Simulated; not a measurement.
# CH5LiO2Si at 2 levels of theory: results, times and hardware

CH5LiO2Si has 10 atoms, and is taken here as neutral and with spin multiplicity 1. A run at the r²SCAN-D4/def2-SVP level (94 basis functions) needed 4.8 s, on 2 threads of an AMD EPYC (Zen 3). Every run below took under ten seconds.

Neighbour distances include: Si–O 1.56 Å, Si–C 1.94 Å, Li–Si 2.69 Å, C–O 1.45 Å. Single points, run with an electronic-structure code. Each run used 2 threads of an AMD EPYC (Zen 3).

| Method | Basis | Energy (hartree) | Wall time | Notes |
| --- | --- | --- | --- | --- |
| r²SCAN-D4 | def2-SVP (94 functions) | −488.28780 | 4.8 s | no search from other starts |
| HF | STO-3G (34 functions) | −481.02910 | 0.91 s |  |

No cost ratio is given, since the runs differ in settings.

The r²SCAN-D4/def2-SVP run was launched with `dft run input.yaml --threads 2 --pin off --max-ram 4350MiB --events-out events.jsonl --progress --plain --runs-dir runs`.

Each time is the wall time of a single run on a host shared with other jobs, which makes it rough. The times of the program are those of a development build of December 2026. Unless noted, its times include a search for a lower state from other starts. Results belong to these settings; their convergence is not shown here.
